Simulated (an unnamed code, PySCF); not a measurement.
# What r²SCAN cost for C3H12BNSi

C3H12BNSi (SMILES CN(C)BC[SiH3]) has 18 atoms, and is taken here as neutral and with spin multiplicity 1.

Neighbour distances include: Si–C 1.90 Å, C–N 1.44 to 1.45 Å, B–N 1.39 Å, B–C 1.58 Å. Single points, computed with the unnamed code. Each one ran with 4 threads of an Arm Neoverse V1.
- r²SCAN-D4 (def2-SVP, 148 functions; no search from other starts): 1.7 s; energy −490.27547 hartree
- HF (STO-3G, 46 functions): 0.18 s; energy −482.99348 hartree

No cost ratio is given, since the runs differ in settings.

Another geometry was used too. Neighbour distances include: Si–C 1.88 Å, C–N 1.44 Å, B–N 1.40 Å, B–C 1.57 Å. TDDFT calculation with polarisability, computed with PySCF 2.14.0 (with in-house routines). Settings: def2-SVPD (220 functions); density fitting; continuum solvent, cyclohexane; ωB97X-D (6 singlets). Result: lowest singlet excitation 6.67 eV, HOMO–LUMO gap 10.81 eV.

The r²SCAN-D4/def2-SVP run was launched with `dft run input.yaml --threads 4 --pin off --max-ram 7830MiB --events-out events.jsonl --progress --plain --runs-dir runs`.

Times are wall-clock times, each measured once on a shared host, where other jobs can slow it. The times of the unnamed code are those of a development build of December 2026. Unless noted, its times include a search for a lower state from other starts. Results belong to these settings; their convergence is not shown here.
